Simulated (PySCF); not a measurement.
# How long does PBE0 take for CH2CeO?

CH2CeO has 5 atoms, and is taken here with a charge of +3 and with spin multiplicity 1. A run at the PBE0 level (71 basis functions) needed 2.2 s in PySCF, on 2 threads of an AMD EPYC 7B13 (Zen 3), building on an earlier run. Every run below took under ten seconds.

Neighbour distances: Ce–O 2.21 Å, Ce–C 3.48 Å, C–O 1.27 Å, C–H 1.11 Å. Single points with forces, run with PySCF 2.14.0. Settings: Ce lcecp-1-SVP with ECP47, O def2-SVP, C def2-SVP, H def2-SVP (71 functions); density fitting; one f electron in the core, outside the multiplicity; started from an earlier run. Hardware for each run: 2 threads of an AMD EPYC 7B13 (Zen 3).

| Method | Energy (hartree) | HOMO–LUMO gap (eV) | Wall time |
| --- | --- | --- | --- |
| BP86 | −145.46037 | 3.26 | 2.9 s |
| TPSS | −145.44298 | 3.53 | 3.8 s |
| PBE0 | −145.27688 | 5.55 | 2.2 s |
| ωB97X | −145.39020 | 10.27 | 3.2 s |

No ratio to BP86 is drawn for TPSS, PBE0 or ωB97X, because of a start from an earlier run.

The PBE0 run was launched with `OMP_NUM_THREADS=2 python run.py`.

Each time is the wall time of a single run on a shared host, where other jobs can slow it. Results belong to these settings; their convergence is not shown here.
